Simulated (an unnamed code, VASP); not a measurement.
# Rh5Cu: results and run times by method

The system is a crystal of composition Rh5Cu. A run at the r²SCAN level (6 atoms, 8×8×8 k mesh) needed 27 min in VASP, with 1 MPI rank on an Intel Xeon.

Starting cell: 6 atoms, space group P6/mmm, edges of 4.142, 4.142 and 5.622 Å, angles of 90°, 90° and 120°, 13.92 Å³ per atom. Relaxation of cell and atoms, run with the unnamed code. Settings: plane waves to 420 eV with PAW; a 5×5×3 k mesh; no spin polarisation; PBE. Result: relaxed volume 14.27 Å³/atom, no gap.

Another cell: 6 atoms, space group P6/mmm, edges of 4.818, 4.818 and 4.014 Å, angles of 90°, 90° and 120°, 13.45 Å³ per atom. Single point with forces and stress, computed with VASP 6.6.1. Settings: plane waves to 660 eV with PAW (Cu, Rh_pv); an 8×8×8 k mesh; no spin polarisation. r²SCAN took 27 min with 1 MPI rank on an Intel Xeon. Result: no gap, pressure 46.0 GPa.

The time of r²SCAN includes a first step with PBE, which took 11 min.

Each step of the r²SCAN run was launched with `mpirun -np 1 vasp_std > vasp.out`.

Each time is the wall time of a single run on a shared host, where other jobs can slow it. The unnamed code was a development build of December 2026. Results belong to these settings; their convergence is not shown here.
